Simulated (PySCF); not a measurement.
Timings for C2H6Cl2Se: PBE, B3LYP and more

C2H6Cl2Se (SMILES C[Se](C)(Cl)Cl) has 11 atoms, and is taken here as neutral and with spin multiplicity 1. An NMR calculation at the B3LYP/pcSseg-1 level (153 basis functions) needed 15 s in PySCF, on 1 thread of an Arm Neoverse V1. Every run below took under a minute.

Neighbour distances: Se–Cl 2.19 to 2.54 Å, C–Se 1.93 to 2.01 Å, C–H 1.09 to 1.10 Å. NMR calculations, run with PySCF 2.14.0 (with in-house routines). Settings: pcSseg-1 (153 functions); density fitting. Each one ran with 1 thread of an Arm Neoverse V1.

Method    Mean C shielding (ppm)  Mean H shielding (ppm)  HOMO–LUMO gap (eV)  Wall time
OPBE      135.4                   28.39                   1.81                21 s
PBE       126.0                   28.34                   1.72                22 s
B3LYP     125.4                   28.59                   3.22                15 s
PBE0      132.3                   28.48                   3.68                15 s
mPW1PW91  131.3                   28.53                   3.67                16 s

At the same numerical settings on the same kind of machine, PBE0 took about 0.67 times as long as PBE. A ratio under one can come from fewer iterations or a quieter host.

Times are wall-clock times, each measured once on a shared host, where other jobs can slow it. Results belong to these settings; their convergence is not shown here.
